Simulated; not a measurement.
# C2H7Ga: results and run times by method

C2H7Ga has 10 atoms, and is taken here as neutral and with spin multiplicity 1. A run at the CCSD(T)/def2-TZVPP level (208 basis functions) needed 60 s, on 4 threads of an Arm Neoverse V2. Every run below took under five minutes.

Neighbour distances: Ga–C 2.04 Å, C–H 1.09 to 1.10 Å. No bond of normal length joins CH3Ga and CH4, which come within 2.86 Å. The geometry need not be a minimum. Single points, computed with an electronic-structure code. Each one ran with 4 threads of an Arm Neoverse V2.

| Method | Basis | Energy (hartree) | Correlation energy (hartree) | HOMO–LUMO gap (eV) | Wall time | Notes |
| --- | --- | --- | --- | --- | --- | --- |
| BLYP-D4 | def2-TZVPP (208 functions) | −2005.32545 | – | – | 1.6 s |  |
| PBE-D4 | def2-TZVPP (208 functions) | −2004.87978 | – | – | 1.4 s |  |
| B97M-V | def2-TZVPP (208 functions) | −2004.92050 | – | – | 6.5 s |  |
| r²SCAN-D4 | def2-TZVPP (208 functions) | −2005.22080 | – | – | 3.0 s |  |
| HF | STO-3G (35 functions) | −1979.68721 | – | – | 0.70 s |  |
| B3LYP-D4 | def2-TZVPP (208 functions) | −2005.36601 | – | – | 1.8 s |  |
| PBE0-D4 | def2-TZVPP (208 functions) | −2004.93417 | – | 4.33 | 2.0 s |  |
| ωB97M-V | def2-TZVPP (208 functions) | −2005.12383 | – | – | 6.0 s |  |
| PBE-QIDH | def2-TZVPP (208 functions) | −2004.57747 | – | – | 3.7 s | 11 frozen orbitals |
| MP2 | def2-QZVPP (413 functions) | −2003.97521 | −0.85792 | – | 16 s | 11 frozen orbitals |
| RPA@PBE | def2-TZVPP (208 functions) | −2004.02374 | −0.99322 | – | 4.0 s | 11 frozen orbitals |
| CCSD(T) | def2-TZVPP (208 functions) | −2003.71840 | −0.64537 | – | 60 s | 11 frozen orbitals |

On like hardware and at like settings, PBE-QIDH/def2-TZVPP took about 2.6 times as long as PBE-D4/def2-TZVPP, RPA@PBE/def2-TZVPP about 2.9 times and CCSD(T)/def2-TZVPP about 43 times. No ratio to PBE-D4/def2-TZVPP is drawn for MP2/def2-QZVPP, since the runs differ in settings.

The CCSD(T)/def2-TZVPP run was launched with `dft run in.yaml --threads 4 --pin off --events-out ev --progress --plain --max-ram 9574MiB`.

Times are wall-clock times, each measured once on a shared host, where other jobs can slow it. The program was a development build of December 2026, and later builds may differ in speed. Unless noted, its times include a search for a lower state from other starts. The results hold for the settings shown, and need not be converged.
